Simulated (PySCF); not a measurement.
C6H22As2S2Si2 at 2 levels of theory: results, times and hardware

C6H22As2S2Si2 (SMILES CCS[SiH2][AsH]C.CCS[SiH2][AsH]C) has 34 atoms, and is taken here as neutral and with spin multiplicity 1. An NMR calculation at the PBE0/pcSseg-1 level (390 basis functions) took 3.5 min in PySCF, on 1 thread of an Intel Xeon 6975P-C (Granite Rapids). Every run below took under five minutes.

Neighbour distances include: Si–As 2.31 to 2.32 Å, C–As 1.97 Å, Si–S 2.15 to 2.16 Å, C–S 1.82 Å. No bond of normal length joins C3H11AsSSi and C3H11AsSSi, which come within 2.58 Å. NMR calculations, computed with PySCF 2.14.0 (with in-house routines). Settings: density fitting. Hardware for each run: 1 thread of an Intel Xeon 6975P-C (Granite Rapids).

Method     Basis                     Mean C shielding (ppm)  Mean H shielding (ppm)  HOMO–LUMO gap (eV)  Wall time  Notes
BHandHLYP  pcSseg-0 (200 functions)  177.3                   31.33                   8.27                69 s       continuum solvent, cyclohexane
PBE0       pcSseg-1 (390 functions)  168.3                   29.36                   6.13                3.5 min

No cost ratio is given, since the runs differ in settings.

Each time is the wall time of a single run on a host shared with other jobs, which makes it rough. Results belong to these settings; their convergence is not shown here.
